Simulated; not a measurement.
# CH5AlSe2: results and run times by method

CH5AlSe2 (SMILES C[Se][AlH][SeH]) has 9 atoms, and is taken here as neutral and with spin multiplicity 1. A run at the CCSD(T)/def2-SVP level (121 basis functions) needed 13 s, on 2 threads of an Intel Xeon Platinum 8488C (Sapphire Rapids).

Neighbour distances include: Al–Se 2.30 to 2.32 Å, C–Se 1.97 Å, Se–H 1.47 Å, Al–H 1.58 Å. Single points, run with an electronic-structure code. Hardware for each run: 2 threads of an Intel Xeon Platinum 8488C (Sapphire Rapids).

| Method | Basis | Energy (hartree) | Correlation energy (hartree) | HOMO–LUMO gap (eV) | Dipole (D) | Wall time | Notes |
| --- | --- | --- | --- | --- | --- | --- | --- |
| PBE0 | def2-TZVPD (239 functions) | −5086.02207 | – | 5.70 | 2.03 | 10 s | also forces |
| MP2 | def2-TZVPP (239 functions) | −5083.29520 | −0.80095 | – | – | 6.3 s | 24 frozen orbitals |
| CCSD(T) | def2-SVP (121 functions) | −5082.49993 | −0.73161 | – | – | 13 s | 24 frozen orbitals |

No ratio to PBE0/def2-TZVPD is drawn for MP2/def2-TZVPP or CCSD(T)/def2-SVP, since the runs differ in settings.

Another geometry was used too. Neighbour distances include: Al–Se 2.31 to 2.32 Å, C–Se 1.99 Å, Se–H 1.45 Å, Al–H 1.53 Å. Single point, run with an electronic-structure code. Settings: def2-SVP (121 functions); no search from other starts. r²SCAN-D4 took 2.8 s on 2 threads of an Intel Xeon Platinum 8488C (Sapphire Rapids). Result: energy −5085.97007 hartree.

The CCSD(T)/def2-SVP run was launched with `dft run input.yaml --threads 2 --pin off --max-ram 4350MiB --events-out events.jsonl --progress --plain --runs-dir runs`.

Each time is the wall time of a single run on a host shared with other jobs, which makes it rough. The times of the program are those of a development build of December 2026. Unless noted, its times include a search for a lower state from other starts. The results hold for the settings shown, and need not be converged.
